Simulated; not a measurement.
# How long does r²SCAN take for Mg3Ce?

The system is a crystal of composition Mg3Ce. A run at the r²SCAN level (4 atoms, 8×8×8 k mesh) needed 38 s, on 2 threads of an Arm Neoverse V1.

Cell: 4 atoms, space group Fm-3m, edges of 5.233 Å, angles of 60°, 25.34 Å³ per atom. Single points with forces and stress, run with an electronic-structure code. Settings: an 8×8×8 k mesh. Each run used 2 threads of an Arm Neoverse V1.
- PBE (plane waves to 420 eV with PAW; no spin polarisation): 2.4 s; no gap, pressure −0.5 GPa
- r²SCAN (plane waves to 500 eV with PAW; spin-polarised; also populations and fields on a grid): 38 s; no gap, pressure 0.6 GPa, net moment 1.26 μB

No cost ratio is given, since the runs differ in settings.

The r²SCAN run was launched with `dft run input.yaml --threads 2 --pin off --max-ram 2662MiB --backend cpu --events-out ev --progress --plain --runs-dir out`.

Times are wall-clock times, each measured once on a shared host, where other jobs can slow it. The program was a development build of December 2026, and later builds may differ in speed. With spin, its times can include a search for a lower state. Some runs may not have reached the lowest state. The results hold for the settings shown, and need not be converged.
